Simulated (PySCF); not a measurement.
Timings for CH5ClSSi: PBE, B3LYP and more

CH5ClSSi (SMILES CS[SiH2]Cl) has 9 atoms, and is taken here as neutral and with spin multiplicity 1. An NMR calculation at the B3LYP/pcSseg-2 level (235 basis functions) finished in 20 s in PySCF, on 1 thread of an Arm Neoverse V1. Every run below took under a minute.

Neighbour distances include: Si–Cl 2.06 Å, Si–S 2.13 Å, C–S 1.82 Å, Si–H 1.49 Å. NMR calculations, run with PySCF 2.14.0 (with in-house routines). Settings: pcSseg-2 (235 functions); density fitting. Each one ran with 1 thread of an Arm Neoverse V1.

Method  Mean C shielding (ppm)  Mean H shielding (ppm)  HOMO–LUMO gap (eV)  Wall time
BP86    166.9                   27.65                   4.68                25 s
PBE     167.3                   27.58                   4.61                26 s
B3LYP   167.1                   27.92                   6.24                20 s
B97-2   171.0                   27.94                   6.47                20 s
PBE0    172.7                   27.80                   6.69                21 s

At the same numerical settings on the same kind of machine, PBE0 took about 0.81 times as long as PBE. A ratio under one can come from fewer iterations or a quieter host.

Each time is the wall time of a single run on a host shared with other jobs, which makes it rough. The results hold for the settings shown, and need not be converged.
